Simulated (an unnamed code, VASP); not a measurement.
# What PBE and r²SCAN cost for Zr3Cd

The system is a crystal of composition Zr3Cd. A relaxation of cell and atoms at the r²SCAN level (4 atoms, 6×6×6 k mesh) finished in 34 min in VASP, with 1 MPI rank on an AMD EPYC (Zen 5).

Starting cell: 4 atoms, space group I4/mmm, edges of 5.558 Å, angles of 133.6°, 133.6° and 67.8°, 22.16 Å³ per atom. Relaxation of cell and atoms, computed with VASP 6.6.1. Settings: plane waves to 550 eV with PAW (Cd, Zr_sv); a 6×6×6 k mesh; no spin polarisation. r²SCAN took 34 min with 1 MPI rank on an AMD EPYC (Zen 5). Result: relaxed volume 22.23 Å³/atom, no gap.

The time of r²SCAN includes a first relaxation with PBE, which took 8.3 min.

The cell is the same as at the start above. Single point with forces, stress and analysis of states, run with the unnamed code. Settings: plane waves to 420 eV with PAW; a 12×12×12 k mesh; no spin polarisation; PBE. Result: no gap, pressure 0.3 GPa.

Each step of the r²SCAN run was launched with `mpirun -np 1 vasp_std > vasp.out`.

Times are wall-clock times, each measured once on a host shared with other jobs, which makes it rough. The unnamed code was a development build of December 2026. Results belong to these settings; their convergence is not shown here.
